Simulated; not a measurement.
What PBE and RPA@PBE cost for Ge6H8

Ge6H8 has 14 atoms, and is taken here as neutral and with spin multiplicity 1. A run at the RPA@PBE/def2-SVP level (232 basis functions) took 14 s, on 4 threads of an Intel Xeon Platinum 8259CL (Cascade Lake), building on an earlier run. Every run below took under a minute.

Neighbour distances: Ge–Ge 2.39 to 2.62 Å, Ge–H 1.54 to 1.60 Å. Single points, run with an electronic-structure code. Settings: no search from other starts. Each one ran with 4 threads of an Intel Xeon Platinum 8259CL (Cascade Lake).

Method     Basis                      Energy (hartree)  Correlation energy (hartree)  HOMO–LUMO gap (eV)  Wall time  Notes
PBE-D4     def2-SVP (232 functions)   −12463.41813      –                             2.21                4.1 s      started from an earlier run
r²SCAN-D4  def2-TZVP (336 functions)  −12466.81698      –                             2.38                17 s       started from an earlier run
HF         6-31G (178 functions)      −12454.73956      –                             7.08                8.0 s
B3LYP-D4   6-31G (178 functions)      −12465.02421      –                             3.12                12 s
PBE0-D4    def2-SVP (232 functions)   −12463.73917      –                             3.46                12 s       started from an earlier run
MP2        def2-SVP (232 functions)   −12456.64121      −1.39671                      –                   24 s       54 frozen orbitals; started from an earlier run
RPA@PBE    def2-SVP (232 functions)   −12457.18632      −2.06398                      –                   14 s       54 frozen orbitals; started from an earlier run

At the same numerical settings on the same kind of machine, B3LYP-D4/6-31G took about 1.4 times as long as HF/6-31G. No ratio to HF/6-31G is drawn for PBE0-D4/def2-SVP, MP2/def2-SVP or RPA@PBE/def2-SVP, since the runs differ in settings.

The RPA@PBE/def2-SVP run was launched with:
    dft run in.yaml --threads 4 --pin off --events-out ev --progress --plain --max-ram 8704MiB

Times are wall-clock times, each measured once on a shared host, where other jobs can slow it. The times of the program are those of a development build of December 2026. The results hold for the settings shown, and need not be converged.
